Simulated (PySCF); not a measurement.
# What B97-2 and PBE0 cost for C4H7N

C4H7N (SMILES C1=CCNC1) has 12 atoms, and is taken here as neutral and with spin multiplicity 1. A TDDFT calculation at the PBE0/def2-SVPD level (156 basis functions) needed 12 s in PySCF, on 1 thread of an Arm Neoverse V1. Every run below took under a minute.

Neighbour distances: C–N 1.47 Å, C–C 1.32 to 1.51 Å, N–H 1.01 Å, C–H 1.07 to 1.10 Å. TDDFT calculations with polarisability, computed with PySCF 2.14.0 (with in-house routines). Settings: def2-SVPD (156 functions); density fitting. Each one ran with 1 thread of an Arm Neoverse V1.

| Method | Lowest singlet excitation (eV) | HOMO–LUMO gap (eV) | Wall time | Notes |
| --- | --- | --- | --- | --- |
| B97-2 | 5.57 | 6.67 | 8.8 s | 3 singlets; Tamm–Dancoff |
| PBE0 | 5.64 | 6.98 | 12 s | 6 singlets and 2 triplets |

No cost ratio is given, since the runs differ in settings.

Each time is the wall time of a single run on a host shared with other jobs, which makes it rough. Results belong to these settings; their convergence is not shown here.
